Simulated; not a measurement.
# Timings for CH5AlFO: r²SCAN, B3LYP and more

CH5AlFO (SMILES [OH2+][CH2][AlH][F]) has 9 atoms, and is taken here with a charge of +1 and with spin multiplicity 1. A geometry optimisation at the B3LYP-D4/def2-SVP level (85 basis functions) took 58 s, on 1 thread of an Arm Neoverse N1. Every run below took under a minute.

Neighbour distances include: Al–F 1.65 Å, Al–C 2.08 Å, C–O 1.49 Å, Al–H 1.50 Å. Single points, computed with an electronic-structure code. Each run used 2 threads of an AMD EPYC 7R43 (Zen 3).
- r²SCAN-D4 (def2-SVP, 85 functions; no search from other starts): 1.4 s; energy −457.99086 hartree, HOMO–LUMO gap 6.69 eV
- HF (STO-3G, 29 functions): 0.20 s; energy −451.06603 hartree

No cost ratio is given, since the runs differ in settings.

Neighbour distances at the start include: Al–F 1.65 Å, Al–C 2.08 Å, C–O 1.49 Å, Al–H 1.50 Å. Geometry optimisation, computed with an electronic-structure code. Settings: def2-SVP (85 functions). B3LYP-D4 took 58 s on 1 thread of an Arm Neoverse N1. Result: energy −458.16134 hartree.

The B3LYP-D4/def2-SVP run was launched with `dft run input.yaml --threads 1 --pin off --max-ram 2048MiB --backend cpu --events-out ev --progress --plain --runs-dir out`.

Each time is the wall time of a single run on a host shared with other jobs, which makes it rough. The program was a development build of December 2026, and later builds may differ in speed. Unless noted, its times include a search for a lower state from other starts. Results belong to these settings; their convergence is not shown here.
